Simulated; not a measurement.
# Ti6AlN8 at 3 levels of theory: results, times and hardware

The system is a supercell of composition Ti6AlN8. A run at the r²SCAN level (15 atoms, 4×4×4 k mesh) needed 17 s, on 4 threads of an Intel Xeon Platinum 8488C (Sapphire Rapids). Every run below took under a minute.

Cell: 15 atoms, edges of 6.006 Å, angles of 60°, 10.21 Å³ per atom. Single points with forces, computed with an electronic-structure code. Settings: a 4×4×4 k mesh; no spin polarisation. Each run used 4 threads of an Intel Xeon Platinum 8488C (Sapphire Rapids).

| Method | Basis | Gap (eV) | Largest force (eV/Å) | Wall time |
| --- | --- | --- | --- | --- |
| LDA | PAW (an earlier set), 420 eV | none | 0.300 | 8.8 s |
| PBEsol | PAW (an earlier set), 420 eV | none | 0.142 | 9.2 s |
| r²SCAN | PAW (an earlier set), 500 eV | none | 0.164 | 17 s |

No ratio to LDA is drawn for r²SCAN, since the runs differ in settings.

The r²SCAN run was launched with `dft run input.yaml --threads 4 --pin off --max-ram 9420MiB --backend cpu --events-out ev --progress --plain --runs-dir out`.

Each time is the wall time of a single run on a host shared with other jobs, which makes it rough. The program was a development build of December 2026, and later builds may differ in speed. The results hold for the settings shown, and need not be converged.
